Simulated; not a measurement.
# How long does r²SCANh take for NaSn2?

NaSn2 has 3 atoms, and is taken here with a charge of +1 and with spin multiplicity 3, which need not be its ground state. A run at the r²SCANh-D4/def2-TZVPP level (132 basis functions) took 54 s, on 4 threads of an Arm Neoverse V1. Every run below took under a minute.

Neighbour distances: Sn–Sn 2.90 Å, Na–Sn 3.81 Å. Single point with forces, computed with an electronic-structure code. Settings: def2-TZVPP (132 functions); restricted open-shell; core potential. r²SCANh-D4 took 54 s on 4 threads of an Arm Neoverse V1. Result: energy −590.80453 hartree.

The starting geometry is the same as above. Geometry optimisation, run with an electronic-structure code. Settings: def2-TZVP (132 functions); unrestricted; no search from other starts; core potential. PBE-D4 took 7.5 s on 4 threads of an Arm Neoverse V1. Result: energy −590.59891 hartree.

The r²SCANh-D4/def2-TZVPP run was launched with `dft run in.yaml --threads 4 --pin off --events-out ev --progress --plain --max-ram 3916MiB`.

Each time is the wall time of a single run on a host shared with other jobs, which makes it rough. The program was a development build of December 2026, and later builds may differ in speed. Unless noted, its times include a search for a lower state from other starts. The results hold for the settings shown, and need not be converged.
